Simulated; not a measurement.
# C9H5FMoO3 at 10 levels of theory: results, times and hardware

C9H5FMoO3 has 19 atoms, and is taken here as neutral and with spin multiplicity 1. A run at the CCSD(T)/def2-SVP level (238 basis functions) took 9.6 s, on one NVIDIA H100 GPU and 2 threads of an AMD EPYC 7R13 (Zen 3), building on an earlier run. Every run below took under ten seconds.

Neighbour distances include: Mo–C 1.97 to 2.38 Å, C–F 1.34 Å, C–O 1.17 Å, C–C 1.42 to 1.43 Å. Single points, computed with an electronic-structure code. Settings: core potential. Each run used one NVIDIA H100 GPU and 2 threads of an AMD EPYC 7R13 (Zen 3).

| Method | Basis | Energy (hartree) | Correlation energy (hartree) | HOMO–LUMO gap (eV) | Dipole (D) | Wall time | Notes |
| --- | --- | --- | --- | --- | --- | --- | --- |
| LDA | def2-TZVP (473 functions) | −734.61957 | – | 2.85 | – | 3.2 s | no search from other starts; density fitting; started from an earlier run |
| PBE-D4 | def2-TZVP (473 functions) | −739.39606 | – | 2.85 | 5.60 | 3.8 s | no search from other starts; density fitting; started from an earlier run; also forces |
| r²SCAN-D4 | def2-TZVP (473 functions) | −739.78816 | – | 3.07 | – | 2.9 s | no search from other starts; density fitting; started from an earlier run |
| B3LYP-D4 | def2-TZVP (473 functions) | −740.12184 | – | 4.14 | – | 3.2 s | no search from other starts; density fitting; started from an earlier run |
| PBE0-D4 | def2-TZVP (473 functions) | −739.33469 | – | 4.50 | 5.93 | 4.5 s | no search from other starts; density fitting; started from an earlier run; also forces |
| r²SCAN0-D4 | def2-TZVP (473 functions) | −739.61542 | – | 4.66 | – | 4.0 s | no search from other starts; density fitting; started from an earlier run |
| PBE-QIDH | def2-SVPD (346 functions) | −738.57500 | – | – | – | 7.5 s | 13 frozen orbitals; scalar-relativistic; also forces |
| MP2 | def2-TZVP (473 functions) | −738.45887 | −2.88276 | – | – | 4.1 s | 13 frozen orbitals; no search from other starts; started from an earlier run |
| RPA@PBE | def2-TZVP (473 functions) | −739.59868 | −4.19843 | – | – | 6.5 s | 13 frozen orbitals; no search from other starts; started from an earlier run |
| CCSD(T) | def2-SVP (238 functions) | −737.19524 | −2.42932 | – | – | 9.6 s | 13 frozen orbitals; no search from other starts; started from an earlier run |

No ratio to PBE-D4/def2-TZVP is drawn for the higher levels, because of different settings or a start from an earlier run.

The CCSD(T)/def2-SVP run was launched with `dft run in.yaml --threads 2 --pin off --events-out ev --progress --plain --max-ram 22528MiB --backend cuda --devices 0, --max-vram 18GiB`.

Each time is the wall time of a single run on a shared host, where other jobs can slow it. Other jobs may have used the GPU too. The times of the program are those of a development build of December 2026. Unless noted, its times include a search for a lower state from other starts. The results hold for the settings shown, and need not be converged.
